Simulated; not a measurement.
# SiN2H6SeO: results and run times by method

SiN2H6SeO (SMILES N[Si](N)(O)[SeH]) has 11 atoms, and is taken here as neutral and with spin multiplicity 1. A geometry optimisation at the B3LYP-D4/def2-SVP level (122 basis functions) finished in 79 s, on 2 threads of an Arm Neoverse V1.

Neighbour distances at the start include: Si–Se 2.29 Å, Si–O 1.79 Å, Si–N 1.74 to 1.77 Å, Se–H 1.57 Å. Geometry optimisations, run with an electronic-structure code. Settings: def2-SVP (122 functions).

| Method | Energy (hartree) | Dipole (D) | Wall time | Hardware | Notes |
| --- | --- | --- | --- | --- | --- |
| HF | −2875.64797 | 2.04 | 59 s | 2 threads, Arm Neoverse N1 | no search from other starts |
| B3LYP-D4 | −2879.06495 | 1.68 | 79 s | 2 threads, Arm Neoverse V1 |  |

No ratio is drawn from the two times, since the runs differ in hardware and settings.

The B3LYP-D4 run was launched with `dft run input.yaml --threads 2 --pin off --max-ram 3072MiB --backend cpu --events-out ev --progress --plain --runs-dir out`.

Times are wall-clock times, each measured once on a host shared with other jobs, which makes it rough. The program was a development build of December 2026, and later builds may differ in speed. Unless noted, its times include a search for a lower state from other starts. Results belong to these settings; their convergence is not shown here.
